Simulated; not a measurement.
CBFO2: results and run times by method

CBFO2 (SMILES O=[C+][B-](=O)F) has 5 atoms, and is taken here as neutral and with spin multiplicity 3, which need not be its ground state. A run at the PBE0/def2-TZVPD level (194 basis functions) took 29 s, on 1 thread of an Intel Xeon at 2.5 GHz (Skylake/Cascade Lake).

Neighbour distances: C–O 1.13 Å, B–F 1.32 Å, B–O 1.25 Å, B–C 1.72 Å. Single point, computed with an electronic-structure code. Settings: def2-TZVPD (194 functions); unrestricted. PBE0 took 29 s on 1 thread of an Intel Xeon at 2.5 GHz (Skylake/Cascade Lake). Result: energy −312.97283 hartree.

Another geometry was used too. Neighbour distances: C–O 1.13 Å, B–F 1.31 Å, B–O 1.23 Å, B–C 1.71 Å. Single point, run with an electronic-structure code. Settings: def2-SVP (70 functions); unrestricted; no search from other starts. r²SCAN-D4 took 5.1 s on 1 thread of an Intel Xeon at 2.5 GHz (Skylake/Cascade Lake). Result: energy −312.76708 hartree.

The PBE0/def2-TZVPD run was launched with:
    dft run input.yaml --threads 1 --pin off --max-ram 2610MiB --events-out events.jsonl --progress --plain --runs-dir runs

Each time is the wall time of a single run on a host shared with other jobs, which makes it rough. The times of the program are those of a development build of December 2026. Unless noted, its times include a search for a lower state from other starts. The results hold for the settings shown, and need not be converged.
